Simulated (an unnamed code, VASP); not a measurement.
# PbTe: results and run times by method

The system is a crystal of composition PbTe. A run at the G₀W₀@PBE level (2 atoms, 4×4×4 k mesh) took 26 s in the unnamed code, on one NVIDIA H100 GPU and 2 threads of an AMD EPYC 7R13 (Zen 3).

Cell: 2 atoms, space group F-43m, edges of 5.150 Å, angles of 60°, 48.29 Å³ per atom. Single points, run with the unnamed code. Settings: no spin polarisation.

| Method | Basis | k mesh | Gap (eV) | Pressure (GPa) | Wall time | Hardware | Notes |
| --- | --- | --- | --- | --- | --- | --- | --- |
| PBE | PAW, 420 eV | 4×4×4 | 0.59 | 0.5 | 1.4 s | 4 threads, Arm Neoverse N1 | also forces, stress and fields on a grid |
| r²SCAN | PAW, 500 eV | 6×6×6 | 0.91 | 0.0 | 10 s | 2 threads, Arm Neoverse N1 | also forces, stress and bands on a path |
| HF | PAW, 420 eV | 4×4×4 | 4.95 | 3.0 | 2.1 min | 2 threads, Arm Neoverse N1 | also forces, stress, bands on a path and fields on a grid |
| HSE06 | PAW, 420 eV | 4×4×4 | 0.97 | 0.0 | 34 s | 4 threads, Arm Neoverse V1 | also forces, stress, bands on a path and fields on a grid |
| PBE0 | PAW, 420 eV | 4×4×4 | 1.57 | 0.0 | 1.9 min | 2 threads, Arm Neoverse N1 | also forces, stress, bands on a path and fields on a grid |
| G₀W₀@PBE | PAW, 420 eV | 4×4×4 | 1.04 | – | 26 s | 1 × NVIDIA H100 + 2 threads, AMD EPYC 7R13 (Zen 3) | 1027 empty bands; screening to 260 eV; contour deformation |
| G₀W₀@PBE0 | PAW, 420 eV | 4×4×4 | 1.35 | – | 23 s | 1 × NVIDIA H100 + 2 threads, AMD EPYC 7R13 (Zen 3) | 529 empty bands; screening to 180 eV; contour deformation |
| G₀W₀@r²SCAN | PAW, 500 eV | 4×4×4 | 1.10 | – | 7.9 s | 1 × NVIDIA H100 + 2 threads, AMD EPYC 7R13 (Zen 3) | 529 empty bands; screening to 180 eV; contour deformation |

At the same numerical settings on the same kind of machine, PBE0 took about 0.89 times as long as HF. A ratio under one can come from fewer iterations or a quieter host. No ratio to HF is drawn for the other higher levels, since the runs differ in hardware or settings. From PBE to HSE06 the gap goes from 0.59 to 0.97 eV. The 1.04 eV of G₀W₀@PBE is a quasiparticle gap; its starting point has 0.59 eV.

The cell is the same as above. Single points, run with VASP 6.6.1. Settings: plane waves to 520 eV with PAW (Pb_d, Te); a 4×4×4 k mesh; no spin polarisation. Each run used 1 MPI rank on an AMD EPYC 7R13 (Zen 3).

| Method | Gap (eV) | Pressure (GPa) |
| --- | --- | --- |
| PBE | 0.59 | 0.5 |
| r²SCAN | 0.75 | −0.1 |
| HSE06 | 0.96 | −0.1 |

The gap is 0.37 eV wider with HSE06 than with PBE.

Starting cell: 2 atoms, space group F-43m, edges of 5.184 Å, angles of 60°, 49.25 Å³ per atom. Relaxations of cell and atoms, run with the unnamed code. Further output: fields on a grid. Settings: a 6×6×6 k mesh; no spin polarisation. Each run used 2 threads of an Arm Neoverse N1.

| Method | Basis | Relaxed volume (Å³/atom) | Gap (eV) | Wall time |
| --- | --- | --- | --- | --- |
| LDA | PAW, 420 eV | 45.14 | 0.48 | 11 s |
| r²SCAN | PAW, 500 eV | 48.29 | 0.91 | 24 s |

No cost ratio is given, since the runs differ in settings.

The r²SCAN (unnamed code, relaxation) run was launched with `dft run input.yaml --threads 2 --pin off --max-ram 2211MiB --backend cpu --events-out ev --progress --plain --runs-dir out`.

Times are wall-clock times, each measured once on a shared host, where other jobs can slow it. Other jobs may have used the GPU too. The unnamed code was a development build of December 2026, and later builds may differ in speed. Gaps are read on the k mesh, which can miss the band edges. Results belong to these settings; their convergence is not shown here.
